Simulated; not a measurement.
# The cost of calculations on C4H7K

C4H7K has 12 atoms, and is taken here as neutral and with spin multiplicity 1. A run at the r²SCAN-D4/def2-SVP level (115 basis functions) needed 2.9 s, on 2 threads of an Arm Neoverse V2.

Neighbour distances: K–C 2.75 to 3.18 Å, C–C 1.35 to 1.49 Å, C–H 1.08 to 1.11 Å. Single points, run with an electronic-structure code. Each run used 2 threads of an Arm Neoverse V2.

| Method | Basis | Energy (hartree) | Wall time | Notes |
| --- | --- | --- | --- | --- |
| r²SCAN-D4 | def2-SVP (115 functions) | −756.18932 | 2.9 s | no search from other starts |
| HF | STO-3G (40 functions) | −746.68767 | 0.18 s |  |

No cost ratio is given, since the runs differ in settings.

The r²SCAN-D4/def2-SVP run was launched with `dft run input.yaml --threads 2 --pin off --max-ram 4350MiB --events-out events.jsonl --progress --plain --runs-dir runs`.

Each time is the wall time of a single run on a host shared with other jobs, which makes it rough. The times of the program are those of a development build of December 2026. Unless noted, its times include a search for a lower state from other starts. Results belong to these settings; their convergence is not shown here.
